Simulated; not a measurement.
# What PBE and HSE06 cost for ZrSe2

The system is a crystal of composition ZrSe2. A run at the HSE06 level (6 atoms, 2×2×4 k mesh) needed 58 s, on one NVIDIA H100 GPU and 2 threads of an AMD EPYC 7R13 (Zen 3). Every run below took under five minutes.

Cell: 6 atoms, space group P4_2/mnm, edges of 6.441, 6.441 and 3.866 Å, angles of 90°, 26.73 Å³ per atom. Single points with forces, stress and bands on a path, run with an electronic-structure code. Settings: no spin polarisation.

| Method | Basis | k mesh | Gap (eV) | Pressure (GPa) | Largest force (eV/Å) | Wall time | Hardware | Notes |
| --- | --- | --- | --- | --- | --- | --- | --- | --- |
| PBE | PAW, 420 eV | 4×4×6 | 0.15 | 0.7 | 0.049 | 9.5 s | 2 threads, AMD EPYC 7R13 (Zen 3) | also fields on a grid |
| r²SCAN | PAW, 500 eV | 4×4×6 | 0.40 | 0.0 | 0.001 | 8.9 s | 2 threads, AMD EPYC 7R13 (Zen 3) |  |
| HSE06 | PAW, 420 eV | 2×2×4 | 0.72 | −0.4 | 0.114 | 58 s | 1 × NVIDIA H100 + 2 threads, AMD EPYC 7R13 (Zen 3) |  |
| PBE0 | PAW, 420 eV | 2×2×4 | 1.40 | −0.4 | 0.125 | 92 s | 1 × NVIDIA H100 + 2 threads, AMD EPYC 7R13 (Zen 3) | also fields on a grid |

No ratio to PBE is drawn for r²SCAN, HSE06 or PBE0, since the runs differ in hardware or settings.

Starting cell: 6 atoms, space group P4_2/mnm, edges of 6.489, 6.489 and 3.845 Å, angles of 90°, 26.98 Å³ per atom. Relaxations of cell and atoms, run with an electronic-structure code. Further output: fields on a grid. Settings: a 4×4×6 k mesh; no spin polarisation. Hardware for each run: 2 threads of an AMD EPYC 7R13 (Zen 3).

| Method | Basis | Relaxed volume (Å³/atom) | Gap (eV) | Wall time |
| --- | --- | --- | --- | --- |
| PBEsol | PAW, 420 eV | 25.90 | 0.02 | 27 s |
| r²SCAN | PAW, 500 eV | 26.73 | 0.40 | 43 s |

No cost ratio is given, since the runs differ in settings.

The r²SCAN (relaxation) run was launched with `dft run input.yaml --threads 2 --pin off --max-ram 20275MiB --backend cpu --events-out ev --progress --plain --runs-dir out`.

Times are wall-clock times, each measured once on a shared host, where other jobs can slow it. Other jobs may have used the GPU too. The program was a development build of December 2026, and later builds may differ in speed. Gaps are read on the k mesh, which can miss the band edges. The results hold for the settings shown, and need not be converged.
